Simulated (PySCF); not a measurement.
# How long does B3LYP take for C7H6BF3O2?

C7H6BF3O2 (SMILES OB(O)c1ccc(C(F)(F)F)cc1) has 19 atoms, and is taken here as neutral and with spin multiplicity 1. An NMR calculation at the B3LYP/6-31G* level (194 basis functions) needed 50 s in PySCF, on 1 thread of an Intel Xeon Platinum 8488C (Sapphire Rapids). Every run below took under a minute.

Neighbour distances include: C–F 1.34 to 1.35 Å, B–O 1.35 Å, C–C 1.38 to 1.50 Å, B–C 1.58 Å. NMR calculation with field gradients and fields on a grid, run with PySCF 2.14.0 (with in-house routines). Settings: 6-31G* (194 functions); density fitting. B3LYP took 50 s on 1 thread of an Intel Xeon Platinum 8488C (Sapphire Rapids). Result: mean C shielding 66.9 ppm, mean H shielding 26.22 ppm, HOMO–LUMO gap 6.05 eV.

Another geometry was used too. Neighbour distances include: C–F 1.34 Å, B–O 1.37 Å, C–C 1.39 to 1.50 Å, B–C 1.56 Å. Single point, computed with PySCF 2.14.0 (with in-house routines). Settings: 6-31G* (194 functions); density fitting. OPBE took 36 s on 1 thread of an Intel Xeon Platinum 8488C (Sapphire Rapids). Result: energy −744.91634 hartree, HOMO–LUMO gap 4.60 eV, dipole 4.98 D.

Each time is the wall time of a single run on a host shared with other jobs, which makes it rough. The results hold for the settings shown, and need not be converged.
